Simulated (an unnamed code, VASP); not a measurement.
# SiS: results and run times by method

The system is a crystal of composition SiS. A relaxation of cell and atoms at the r²SCAN level (2 atoms, 6×6×6 k mesh) took 21 s in the unnamed code, on 1 thread of an AMD EPYC (Zen 3).

Starting cell: 2 atoms, space group F-43m, edges of 3.686 Å, angles of 60°, 17.70 Å³ per atom. Relaxation of cell and atoms, run with the unnamed code. Settings: plane waves to 500 eV with PAW; a 6×6×6 k mesh; no spin polarisation. r²SCAN took 21 s on 1 thread of an AMD EPYC (Zen 3). Result: relaxed volume 25.22 Å³/atom, no gap.

Another cell: 2 atoms, space group F-43m, edges of 4.129 Å, angles of 60°, 24.89 Å³ per atom. Single point, computed with VASP 6.6.1. Settings: plane waves to 520 eV with PAW (S, Si); a 12×12×12 k mesh; no spin polarisation; PBE. Result: no gap, pressure 0.0 GPa.

A busy host probably lengthened the run of PBE.

The r²SCAN run was launched with `dft run input.yaml --threads 1 --pin off --max-ram 2560MiB --backend cpu --events-out ev --progress --plain --runs-dir out`.

Times are wall-clock times, each measured once on a host shared with other jobs, which makes it rough. The times of the unnamed code are those of a development build of December 2026. The results hold for the settings shown, and need not be converged.
